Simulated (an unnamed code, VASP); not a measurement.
# The cost of calculations on FeCl3

The system is a crystal of composition FeCl3. A run at the HSE06 level (8 atoms, 4×4×4 k mesh) took 6.9 min in the unnamed code, on 2 threads of an Arm Neoverse V1, building on an earlier run.

Cell: 8 atoms, space group Pm-3m, edges of 6.776, 6.776 and 9.583 Å, angles of 45°, 45° and 60°, 27.50 Å³ per atom. Single points with forces, stress and populations, run with the unnamed code. Settings: plane waves to 420 eV with PAW; spin-polarised; started from an earlier run. Each run used 2 threads of an Arm Neoverse V1.

| Method | k mesh | Gap (eV) | Pressure (GPa) | Wall time | Notes |
| --- | --- | --- | --- | --- | --- |
| PBE+U | 6×6×3 | 0.63 | −0.2 | 15 s | U = 3 eV on Fe; also DOS |
| HSE06 | 4×4×4 | 1.97 | −1.5 | 6.9 min | also fields on a grid |

No cost ratio is given, since the runs differ in settings.

Another cell: 4 atoms, space group Pm-3m, edges of 4.943 Å, angles of 90°, 30.18 Å³ per atom. Single points with populations, computed with VASP 6.6.1. Settings: a 4×4×4 k mesh; spin-polarised.

| Method | Basis | Gap (eV) | Pressure (GPa) | Net moment (μB) | Notes |
| --- | --- | --- | --- | --- | --- |
| LDA+U | PAW (Cl, Fe), 600 eV | 0.17 | −6.7 | 5.00 | U = 7 eV on Fe |
| r²SCAN+U | PAW (Cl, Fe), 660 eV | 0.36 | −4.3 | 5.00 | U = 4 eV on Fe |

The HSE06 run was launched with `dft run input.yaml --threads 2 --pin off --max-ram 2662MiB --backend cpu --events-out ev --progress --plain --runs-dir out`.

Times are wall-clock times, each measured once on a host shared with other jobs, which makes it rough. The unnamed code was a development build of December 2026, and later builds may differ in speed. With spin, its times can include a search for a lower state. Gaps are read on the k mesh, which can miss the band edges. The results hold for the settings shown, and need not be converged.
